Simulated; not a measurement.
# La3SnN at 2 levels of theory: results, times and hardware

The system is a crystal of composition La3SnN. A relaxation of cell and atoms at the r²SCAN level (5 atoms, 8×8×8 k mesh) needed 95 s, on 1 thread of an Arm Neoverse V2. Every run below took under five minutes.

Starting cell: 5 atoms, space group Pm-3m, edges of 5.107 Å, angles of 90°, 26.63 Å³ per atom. Relaxations of cell and atoms, computed with an electronic-structure code. Settings: an 8×8×8 k mesh; no spin polarisation.
- PBE (plane waves to 420 eV with PAW): 45 s on 1 thread of an Arm Neoverse V1; relaxed volume 26.75 Å³/atom, no gap
- r²SCAN (plane waves to 500 eV with PAW): 95 s on 1 thread of an Arm Neoverse V2; relaxed volume 26.70 Å³/atom, no gap

No cost ratio is given, since the runs differ in hardware and settings.

The r²SCAN run was launched with `dft run input.yaml --threads 1 --pin off --max-ram 2560MiB --backend cpu --events-out ev --progress --plain --runs-dir out`.

Times are wall-clock times, each measured once on a host shared with other jobs, which makes it rough. The program was a development build of December 2026, and later builds may differ in speed. The results hold for the settings shown, and need not be converged.
